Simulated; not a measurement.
The cost of calculations on CH2F3LiSi

CH2F3LiSi has 8 atoms, and is taken here as neutral and with spin multiplicity 1. A run at the r²SCAN-D4/def2-SVP level (93 basis functions) finished in 4.2 s, on 1 thread of an Arm Neoverse V1. Every run below took under ten seconds.

Neighbour distances include: Si–F 1.60 to 1.62 Å, Si–C 1.83 Å, Li–Si 2.63 Å, Li–C 1.97 Å. Single points, run with an electronic-structure code. Each one ran with 1 thread of an Arm Neoverse V1.

Method     Basis                    Energy (hartree)  Wall time  Notes
r²SCAN-D4  def2-SVP (93 functions)  −635.50702        4.2 s      no search from other starts
HF         STO-3G (36 functions)    −625.68451        0.27 s

No cost ratio is given, since the runs differ in settings.

The r²SCAN-D4/def2-SVP run was launched with:
    dft run input.yaml --threads 1 --pin off --max-ram 2610MiB --events-out events.jsonl --progress --plain --runs-dir runs

Times are wall-clock times, each measured once on a shared host, where other jobs can slow it. The times of the program are those of a development build of December 2026. Unless noted, its times include a search for a lower state from other starts. The results hold for the settings shown, and need not be converged.
